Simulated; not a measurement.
# What HF and r²SCAN cost for InSiH4Se

InSiH4Se (SMILES [H].[SiH2][SeH][In]) has 7 atoms, and is taken here as neutral and with spin multiplicity 2. A run at the r²SCAN-D4/def2-SVP level (96 basis functions) finished in 5.7 s, on 2 threads of an AMD EPYC 7R43 (Zen 3). Every run below took under ten seconds.

Neighbour distances: In–Se 2.95 Å, Si–Se 2.38 Å, Se–H 1.44 Å, Si–H 1.49 to 1.50 Å. No bond of normal length joins InSiH3Se and H, which come within 2.04 Å. Single points, computed with an electronic-structure code. Settings: unrestricted. Each one ran with 2 threads of an AMD EPYC 7R43 (Zen 3).

| Method | Basis | Energy (hartree) | Wall time | Notes |
| --- | --- | --- | --- | --- |
| r²SCAN-D4 | def2-SVP (96 functions) | −2883.20217 | 5.7 s | no search from other starts; core potential |
| HF | STO-3G (58 functions) | −8344.22673 | 4.5 s |  |

No ratio is drawn from the two times, since the runs differ in settings.

The r²SCAN-D4/def2-SVP run was launched with `dft run input.yaml --threads 2 --pin off --max-ram 4350MiB --events-out events.jsonl --progress --plain --runs-dir runs`.

Times are wall-clock times, each measured once on a host shared with other jobs, which makes it rough. The times of the program are those of a development build of December 2026. Unless noted, its times include a search for a lower state from other starts. The results hold for the settings shown, and need not be converged.
